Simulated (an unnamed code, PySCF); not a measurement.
# How long does CCSD(T) take for C3H7BO2?

C3H7BO2 (SMILES CC=CB(O)O) has 13 atoms, and is taken here as neutral and with spin multiplicity 1. A run at the CCSD(T)/def2-SVP level (119 basis functions) took 26 s in the unnamed code, on 2 threads of an Intel Xeon at 2.7 GHz.

Neighbour distances include: B–O 1.38 Å, C–C 1.35 to 1.50 Å, B–C 1.56 Å, O–H 0.97 Å. Single points, run with the unnamed code. Hardware for each run: 2 threads of an Intel Xeon at 2.7 GHz.
- MP2 (def2-TZVPP, 284 functions; 6 frozen orbitals): 17 s; energy −293.38602 hartree, correlation energy −1.07188 hartree
- CCSD(T) (def2-SVP, 119 functions; 6 frozen orbitals): 26 s; energy −292.91164 hartree, correlation energy −0.93839 hartree

No cost ratio is given, since the runs differ in settings.

Another geometry was used too. Neighbour distances include: B–O 1.35 to 1.37 Å, C–C 1.33 to 1.49 Å, B–C 1.57 Å, O–H 0.96 Å. NMR calculation with field gradients, computed with PySCF 2.14.0 (with in-house routines). Settings: pcSseg-1 (137 functions); density fitting; PBE0. Result: mean C shielding 82.0 ppm, mean H shielding 27.98 ppm, HOMO–LUMO gap 7.10 eV.

Another geometry was used too. Neighbour distances include: B–O 1.36 Å, C–C 1.33 to 1.49 Å, B–C 1.56 Å, O–H 0.96 Å. Single point, run with the unnamed code. Settings: def2-SVP (119 functions); no search from other starts. r²SCAN-D4 took 2.9 s on 2 threads of an Intel Xeon at 2.7 GHz. Result: energy −293.54136 hartree.

The CCSD(T)/def2-SVP run was launched with `dft run input.yaml --threads 2 --pin off --max-ram 4350MiB --events-out events.jsonl --progress --plain --runs-dir runs`.

Times are wall-clock times, each measured once on a host shared with other jobs, which makes it rough. The unnamed code was a development build of December 2026, and later builds may differ in speed. Unless noted, its times include a search for a lower state from other starts. The results hold for the settings shown, and need not be converged.
